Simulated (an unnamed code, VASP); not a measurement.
Timings for Si2C2: PBE and HSE06

The system is a slab of composition Si2C2. A run at the HSE06 level (4 atoms, 6×6×1 k mesh) finished in 2.0 min in VASP, on one NVIDIA H100 GPU and 1 MPI rank on an Intel Xeon Platinum 8481C (Sapphire Rapids).

Cell: 4 atoms, edges of 3.139, 3.139 and 27.800 Å, angles of 90°, 90° and 120°. Single point with forces, stress and fields on a grid, computed with VASP 6.6.1. Settings: plane waves to 520 eV with PAW (C, Si); a 6×6×1 k mesh; no spin polarisation. HSE06 took 2.0 min on one NVIDIA H100 GPU and 1 MPI rank on an Intel Xeon Platinum 8481C (Sapphire Rapids). Result: gap 2.70 eV, largest force 0.079 eV/Å.

The time of HSE06 includes a first step with PBE, which took 16 s.

Another structure of this composition: 4 atoms, edges of 3.097, 4.380 and 17.549 Å, angles of 90°. Single point with forces and stress, run with the unnamed code. Settings: all-electron LAPW; an 8×6×1 k mesh; no spin polarisation; PBE. Result: gap 2.42 eV.

Each step of the HSE06 run was launched with:
    mpirun -np 1 vasp_std > vasp.out

Each time is the wall time of a single run on a host shared with other jobs, which makes it rough. Other jobs may have used the GPU too. The unnamed code was a development build of December 2026. Gaps lie between the cell's highest filled and lowest empty level on the k mesh. Results belong to these settings; their convergence is not shown here.
